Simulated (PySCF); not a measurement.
# How long does LC-ωPBE take for C6H7O?

C6H7O (SMILES COc1cc[cH-]c1) has 14 atoms, and is taken here with a charge of −1 and with spin multiplicity 1. An NMR calculation at the LC-ωPBE/pcSseg-1 level (154 basis functions) took 64 s in PySCF, on 1 thread of an Arm Neoverse N1. Every run below took under five minutes.

Neighbour distances: C–O 1.38 to 1.43 Å, C–C 1.39 to 1.40 Å, C–H 1.08 to 1.10 Å. NMR calculations, run with PySCF 2.14.0 (with in-house routines). Settings: density fitting. Each one ran with 1 thread of an Arm Neoverse N1.

| Method | Basis | Mean C shielding (ppm) | Mean H shielding (ppm) | HOMO–LUMO gap (eV) | Wall time | Notes |
| --- | --- | --- | --- | --- | --- | --- |
| HCTH407 | aug-cc-pVDZ (224 functions) | 106.3 | 26.76 | 1.38 | 69 s |  |
| LC-ωPBE | pcSseg-1 (154 functions) | 92.8 | 27.31 | 9.76 | 64 s | also field gradients |

No cost ratio is given, since the runs differ in settings.

Times are wall-clock times, each measured once on a host shared with other jobs, which makes it rough. The results hold for the settings shown, and need not be converged.
